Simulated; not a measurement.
# Timings for C4H7FO: PBE, CCSD(T) and more

C4H7FO (SMILES CC(=CF)CO) has 13 atoms, and is taken here as neutral and with spin multiplicity 1. A run at the CCSD(T)/def2-TZVPP level (284 basis functions) needed 6.7 min, on 4 threads of an Arm Neoverse V2. Every run below took under ten minutes.

Neighbour distances include: C–F 1.34 Å, C–O 1.42 Å, C–C 1.32 to 1.50 Å, O–H 0.96 Å. Single points, computed with an electronic-structure code. Hardware for each run: 4 threads of an Arm Neoverse V2.

| Method | Basis | Energy (hartree) | Correlation energy (hartree) | HOMO–LUMO gap (eV) | Dipole (D) | Wall time | Notes |
| --- | --- | --- | --- | --- | --- | --- | --- |
| PBE-D4 | def2-TZVPP (284 functions) | −331.43391 | – | 5.22 | 1.28 | 3.0 s | also forces |
| r²SCAN-D4 | def2-TZVPP (284 functions) | −331.63804 | – | 5.70 | 1.33 | 6.0 s | also forces |
| PBE0-D4 | def2-TZVPP (284 functions) | −331.45160 | – | 7.48 | – | 3.4 s |  |
| ωB97M-V | def2-TZVPP (284 functions) | −331.68609 | – | 11.70 | 1.39 | 14 s | also forces |
| ωB97X-V | def2-TZVPP (284 functions) | −331.70715 | – | 12.02 | – | 9.0 s |  |
| B2PLYP | def2-TZVPP (284 functions) | −331.56332 | – | – | – | 7.5 s | 6 frozen orbitals |
| MP2 | def2-QZVPP (552 functions) | −331.20637 | −1.23955 | – | – | 34 s | 6 frozen orbitals |
| CCSD(T) | def2-TZVPP (284 functions) | −331.18839 | −1.23650 | – | – | 6.7 min | 6 frozen orbitals |

At the same numerical settings on the same kind of machine, r²SCAN-D4/def2-TZVPP took about 2.0 times as long as PBE-D4/def2-TZVPP, and ωB97M-V/def2-TZVPP about 4.7 times. No ratio to PBE-D4/def2-TZVPP is drawn for the other higher levels, since the runs differ in settings.

Neighbour distances at the start include: C–F 1.38 Å, C–O 1.45 Å, C–C 1.31 to 1.51 Å, O–H 0.94 Å. Geometry optimisations, computed with an electronic-structure code.

| Method | Basis | Energy (hartree) | Dipole (D) | Wall time | Hardware | Notes |
| --- | --- | --- | --- | --- | --- | --- |
| PBE-D4 | def2-SVP (119 functions) | −331.04580 | 1.30 | 12 s | 4 threads, Arm Neoverse V2 |  |
| r²SCAN-D4 | STO-3G (37 functions) | −327.14569 | 1.29 | 39 s | 1 thread, Intel Xeon 6975P-C (Granite Rapids) | unrestricted |
| B3LYP-D4 | 6-31G (68 functions) | −331.59466 | 1.69 | 26 s | 1 thread, Arm Neoverse V2 |  |

No ratio to PBE-D4/def2-SVP is drawn for r²SCAN-D4/STO-3G or B3LYP-D4/6-31G, since the runs differ in hardware and settings.

The CCSD(T)/def2-TZVPP run was launched with `dft run in.yaml --threads 4 --pin off --events-out ev --progress --plain --max-ram 10444MiB`.

Times are wall-clock times, each measured once on a host shared with other jobs, which makes it rough. The times of the program are those of a development build of December 2026. Unless noted, its times include a search for a lower state from other starts. The results hold for the settings shown, and need not be converged.
